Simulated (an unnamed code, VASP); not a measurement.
# How long does r²SCAN take for PbSnP2?

The system is a crystal of composition PbSnP2. A relaxation of cell and atoms at the r²SCAN+rVV10 level (4 atoms, 8×8×8 k mesh) needed 2.1 h in VASP, with 1 MPI rank on an AMD EPYC (Zen 5).

Starting cell: 4 atoms, space group R-3m, edges of 6.894 Å, angles of 33.4°, 22.12 Å³ per atom. Relaxation of cell and atoms, run with VASP 6.6.1. Settings: plane waves to 550 eV with PAW (P, Pb_d, Sn_d); an 8×8×8 k mesh; no spin polarisation. r²SCAN+rVV10 took 2.1 h with 1 MPI rank on an AMD EPYC (Zen 5). Result: relaxed volume 22.52 Å³/atom, no gap.

The time of r²SCAN+rVV10 includes a first relaxation with PBE, which took 22 min.

Starting cell: 4 atoms, space group R-3m, edges of 7.688 Å, angles of 33.5°, 30.88 Å³ per atom. Relaxation of cell and atoms, computed with the unnamed code. Settings: plane waves to 420 eV with PAW; a 6×6×6 k mesh; no spin polarisation; PBEsol on 2 threads of an Arm Neoverse V2. Result: relaxed volume 22.12 Å³/atom, no gap.

Each step of the r²SCAN+rVV10 run was launched with `mpirun -np 1 vasp_std > vasp.out`.

Each time is the wall time of a single run on a host shared with other jobs, which makes it rough. The unnamed code was a development build of December 2026. Results belong to these settings; their convergence is not shown here.
